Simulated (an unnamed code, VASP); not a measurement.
Lu2Cr2C3: PBEsol and r²SCAN

The system is a periodic cell of composition Lu2Cr2C3. A run at the r²SCAN level (21 atoms, 4×4×3 shifted k mesh) finished in 2.2 min in the unnamed code, on 8 threads of an Intel Xeon Platinum 8488C (Sapphire Rapids).

Cell: 21 atoms, space group C2/m, edges of 6.320, 6.561 and 7.173 Å, angles of 76.5°, 79.3° and 67.6°, 12.66 Å³ per atom. Single point with forces, stress, populations and fields on a grid, computed with the unnamed code. Settings: plane waves to 500 eV with PAW; a 4×4×3 shifted k mesh; spin-polarised. r²SCAN took 2.2 min on 8 threads of an Intel Xeon Platinum 8488C (Sapphire Rapids). Result: no gap, pressure 0.0 GPa, largest force 0.030 eV/Å, net moment 3.35 μB.

Another cell: 21 atoms, space group C2/m, edges of 6.279, 6.509 and 7.085 Å, angles of 76.2°, 80.2° and 67.3°, 12.31 Å³ per atom. Single point with forces and stress, computed with VASP 6.6.1. Settings: plane waves to 600 eV with PAW (C, Cr_pv, Lu); a 4×4×3 shifted k mesh; no spin polarisation; PBEsol. Result: no gap, pressure 0.6 GPa, largest force 0.060 eV/Å.

The r²SCAN run was launched with:
    dft run input.yaml --threads 8 --pin off --max-ram 14336MiB --backend cpu --events-out ev --progress --plain --runs-dir out

Each time is the wall time of a single run on a shared host, where other jobs can slow it. The times of the unnamed code are those of a development build of December 2026. Some runs may not have reached the lowest state. Results belong to these settings; their convergence is not shown here.
